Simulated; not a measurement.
# InAl3N4: results and run times by method

The system is a periodic cell of composition InAl3N4. A run at the HSE06 level (96 atoms, 1×1×1 k mesh) needed 6.0 min, on 7 threads of an Arm Neoverse V2.

Cell: 96 atoms, space group P1, edges of 9.641, 11.131 and 10.362 Å, angles of 90°, 11.58 Å³ per atom. Single point with forces, populations and analysis of states, run with an electronic-structure code. Settings: plane waves to 420 eV with PAW; a 1×1×1 k mesh; no spin polarisation. HSE06 took 6.0 min on 7 threads of an Arm Neoverse V2. Result: gap 3.51 eV, largest force 0.154 eV/Å.

Starting cell: 96 atoms, space group P1, edges of 9.659, 11.153 and 10.332 Å, angles of 90°, 11.59 Å³ per atom. Relaxation of the atoms and part of the cell, run with an electronic-structure code. Further output: populations. Settings: plane waves to 420 eV with PAW; a 1×1×1 shifted k mesh; no spin polarisation; symmetry off. PBEsol took 2.1 min on 7 threads of an Arm Neoverse V2. Result: relaxed volume 11.58 Å³/atom, gap 3.02 eV.

Times are wall-clock times, each measured once on a host shared with other jobs, which makes it rough. The program was a development build of December 2026, and later builds may differ in speed. Gaps are read on the k mesh, which can miss the band edges. The results hold for the settings shown, and need not be converged.
